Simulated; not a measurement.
# ZrFe2: results and run times by method

The system is a crystal of composition ZrFe2. A relaxation of cell and atoms at the r²SCAN level (6 atoms, 10×10×10 k mesh) finished in 13 min, on 1 thread of an Intel Xeon at 2.5 GHz (Skylake/Cascade Lake).

Starting cell: 6 atoms, space group Fd-3m, edges of 5.011 Å, angles of 60°, 14.83 Å³ per atom. Relaxations of cell and atoms, computed with an electronic-structure code. Further output: populations. Settings: spin-polarised.
- PBE (plane waves to 420 eV with PAW; 10×10×10 mesh): 2.6 min on 1 thread of an Intel Xeon Platinum 8375C (Ice Lake); relaxed volume 14.47 Å³/atom, no gap, net moment 6.14 μB
- PBEsol (plane waves to 420 eV with PAW; 6×6×6 mesh): 1.8 min on 1 thread of an Arm Neoverse N1; relaxed volume 13.87 Å³/atom, no gap, net moment 6.00 μB
- r²SCAN (plane waves to 500 eV with PAW; 10×10×10 mesh): 13 min on 1 thread of an Intel Xeon at 2.5 GHz (Skylake/Cascade Lake); relaxed volume 14.90 Å³/atom, no gap, net moment 7.09 μB

No ratio to PBE is drawn for r²SCAN, since the runs differ in hardware and settings.

The r²SCAN run was launched with `dft run input.yaml --threads 1 --pin off --max-ram 2560MiB --backend cpu --events-out ev --progress --plain --runs-dir out`.

Each time is the wall time of a single run on a host shared with other jobs, which makes it rough. The times of the program are those of a development build of December 2026. With spin, its times can include a search for a lower state. Some runs may not have reached the lowest state. The results hold for the settings shown, and need not be converged.
